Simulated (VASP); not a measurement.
Timings for Co7Al8: PBE and r²SCAN

The system is a supercell of composition Co7Al8. A run at the r²SCAN level (15 atoms, 3×3×3 k mesh) took 8.7 min in VASP, with 1 MPI rank on an Intel Xeon.

Cell: 15 atoms, edges of 5.703 Å, angles of 90°, 12.37 Å³ per atom. Single points with forces and stress, run with VASP 6.6.1. Settings: no spin polarisation. Each one ran with 1 MPI rank on an Intel Xeon.

Method  Basis                 k mesh  Gap (eV)  Pressure (GPa)  Largest force (eV/Å)  Wall time
PBE     PAW (Al, Co), 520 eV  6×6×6   none      4.3             0.093                 16 min
r²SCAN  PAW (Al, Co), 580 eV  3×3×3   none      −1.0            0.190                 8.7 min

No cost ratio is given, since the runs differ in settings. The time of r²SCAN includes a first step with PBE, which took 2.8 min.

Each step of the r²SCAN run was launched with:
    mpirun -np 1 vasp_std > vasp.out

Each time is the wall time of a single run on a shared host, where other jobs can slow it. Results belong to these settings; their convergence is not shown here.
